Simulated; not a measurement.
The cost of calculations on CH3BSeZn

CH3BSeZn has 7 atoms, and is taken here as neutral and with spin multiplicity 1. A run at the r²SCAN-D4/def2-SVP level (106 basis functions) needed 4.2 s, on 2 threads of an Intel Xeon at 2.5 GHz (Skylake/Cascade Lake). Every run below took under ten seconds.

Neighbour distances: B–Se 1.75 Å, Zn–B 2.26 Å, B–C 1.56 Å, C–H 1.09 Å. Single points, run with an electronic-structure code. Each one ran with 2 threads of an Intel Xeon at 2.5 GHz (Skylake/Cascade Lake).

Method     Basis                     Energy (hartree)  HOMO–LUMO gap (eV)  Wall time  Notes
r²SCAN-D4  def2-SVP (106 functions)  −4245.06228       2.61                4.2 s      no search from other starts
HF         STO-3G (49 functions)     −4194.31809       –                   6.3 s

No cost ratio is given, since the runs differ in settings.

The r²SCAN-D4/def2-SVP run was launched with:
    dft run input.yaml --threads 2 --pin off --max-ram 4350MiB --events-out events.jsonl --progress --plain --runs-dir runs

Times are wall-clock times, each measured once on a host shared with other jobs, which makes it rough. The times of the program are those of a development build of December 2026. Unless noted, its times include a search for a lower state from other starts. Results belong to these settings; their convergence is not shown here.
